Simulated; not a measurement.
# What PBE and CCSD(T) cost for BNH3SBr

BNH3SBr (SMILES NB(S)Br) has 7 atoms, and is taken here as neutral and with spin multiplicity 1. A run at the CCSD(T)/def2-QZVPP level (363 basis functions) finished in 22 s, on one NVIDIA H100 GPU and 2 threads of an AMD EPYC 7R13 (Zen 3). Every run below took under a minute.

Neighbour distances include: B–Br 1.94 Å, B–S 1.81 Å, B–N 1.39 Å, S–H 1.34 Å. Single points, run with an electronic-structure code.

| Method | Basis | Energy (hartree) | Correlation energy (hartree) | HOMO–LUMO gap (eV) | Dipole (D) | Wall time | Hardware | Notes |
| --- | --- | --- | --- | --- | --- | --- | --- | --- |
| PBE-D4 | def2-TZVPP (194 functions) | −3053.25836 | – | 5.53 | 1.86 | 4.3 s | 2 threads, AMD EPYC 7R13 (Zen 3) | also forces |
| r²SCAN-D4 | def2-TZVPP (194 functions) | −3053.83196 | – | 6.18 | 1.88 | 6.0 s | 2 threads, AMD EPYC 7R13 (Zen 3) | also forces |
| B3LYP-D4 | def2-TZVPP (194 functions) | −3053.97933 | – | 7.15 | 1.86 | 6.5 s | 2 threads, AMD EPYC 7R13 (Zen 3) | also forces |
| PBE0-D4 | def2-TZVPP (194 functions) | −3053.38949 | – | 7.70 | – | 4.2 s | 2 threads, AMD EPYC 7R13 (Zen 3) |  |
| ωB97M-V | def2-TZVPP (194 functions) | −3053.72083 | – | 11.56 | 1.89 | 12 s | 2 threads, AMD EPYC 7R13 (Zen 3) | also forces |
| B2PLYP | def2-TZVPP (194 functions) | −3053.34008 | – | – | – | 8.5 s | 2 threads, AMD EPYC 7R13 (Zen 3) | 16 frozen orbitals |
| CCSD(T) | def2-TZVPP (194 functions) | −3051.82150 | −0.82805 | – | – | 7.5 s | 1 × NVIDIA H100 + 2 threads, AMD EPYC 7R13 (Zen 3) | 16 frozen orbitals |
| CCSD(T) | def2-QZVPP (363 functions) | −3052.21980 | −1.16229 | – | – | 22 s | 1 × NVIDIA H100 + 2 threads, AMD EPYC 7R13 (Zen 3) | 16 frozen orbitals |

No ratio to PBE-D4/def2-TZVPP is drawn for the higher levels, because of different hardware or settings or possibly different loads on the hosts.

The CCSD(T)/def2-QZVPP run was launched with `dft run in.yaml --threads 2 --pin off --events-out ev --progress --plain --max-ram 32768MiB --backend cuda --devices 0, --max-vram 18GiB`.

Times are wall-clock times, each measured once on a shared host, where other jobs can slow it. Other jobs may have used the GPU too. The times of the program are those of a development build of December 2026. Unless noted, its times include a search for a lower state from other starts. The results hold for the settings shown, and need not be converged.
